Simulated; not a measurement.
# C2H6AlB at 6 levels of theory: results, times and hardware

C2H6AlB has 10 atoms, and is taken here as neutral and with spin multiplicity 1. A run at the CCSD(T)/def2-TZVPP level (219 basis functions) finished in 55 s, on 2 threads of an Arm Neoverse V2. Every run below took under a minute.

Neighbour distances include: Al–C 1.98 Å, Al–B 2.14 Å, C–C 1.55 Å, B–C 1.57 Å. Single points, run with an electronic-structure code. Settings: def2-TZVPP (219 functions). Each one ran with 2 threads of an Arm Neoverse V2.
- PBE-D4: 2.0 s; energy −346.77534 hartree
- r²SCAN-D4: 4.6 s; energy −346.96820 hartree
- B3LYP-D4: 2.7 s; energy −347.10955 hartree
- PBE0-D4: 2.8 s; energy −346.82041 hartree, HOMO–LUMO gap 4.21 eV
- ωB97M-V: 10 s; energy −346.98696 hartree
- CCSD(T) (8 frozen orbitals): 55 s; energy −346.37835 hartree, correlation energy −0.58313 hartree

On like hardware and at like settings, r²SCAN-D4 took about 2.2 times as long as PBE-D4, ωB97M-V about 4.9 times and CCSD(T) about 27 times.

The CCSD(T) run was launched with `dft run in.yaml --threads 2 --pin off --events-out ev --progress --plain --max-ram 4352MiB`.

Each time is the wall time of a single run on a host shared with other jobs, which makes it rough. The times of the program are those of a development build of December 2026. Unless noted, its times include a search for a lower state from other starts. The results hold for the settings shown, and need not be converged.
